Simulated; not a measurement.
# Timings for C3H3BFNS: r²SCAN, CCSD(T) and more

C3H3BFNS (SMILES Bc1ncc(F)s1) has 10 atoms, and is taken here as neutral and with spin multiplicity 1. A run at the CCSD(T)/def2-SVP level (117 basis functions) took 14 s, on 2 threads of an Intel Xeon 6975P-C (Granite Rapids).

Neighbour distances include: C–S 1.72 to 1.79 Å, C–F 1.32 Å, C–N 1.32 to 1.35 Å, C–C 1.38 Å. Single points, computed with an electronic-structure code. Hardware for each run: 2 threads of an Intel Xeon 6975P-C (Granite Rapids).
- MP2 (def2-TZVPP, 270 functions; 11 frozen orbitals): 8.4 s; energy −692.71159 hartree, correlation energy −1.18439 hartree
- CCSD(T) (def2-SVP, 117 functions; 11 frozen orbitals): 14 s; energy −692.05742 hartree, correlation energy −1.01711 hartree

No cost ratio is given, since the runs differ in settings.

Another geometry was used too. Neighbour distances include: C–S 1.71 to 1.79 Å, C–F 1.33 Å, C–N 1.30 to 1.33 Å, C–C 1.37 Å. Single point, run with an electronic-structure code. Settings: def2-SVP (117 functions); no search from other starts. r²SCAN-D4 took 1.6 s on 2 threads of an Intel Xeon 6975P-C (Granite Rapids). Result: energy −693.18903 hartree, HOMO–LUMO gap 3.68 eV.

The CCSD(T)/def2-SVP run was launched with `dft run input.yaml --threads 2 --pin off --max-ram 5220MiB --events-out events.jsonl --progress --plain --runs-dir runs`.

Times are wall-clock times, each measured once on a shared host, where other jobs can slow it. The program was a development build of December 2026, and later builds may differ in speed. Unless noted, its times include a search for a lower state from other starts. Results belong to these settings; their convergence is not shown here.
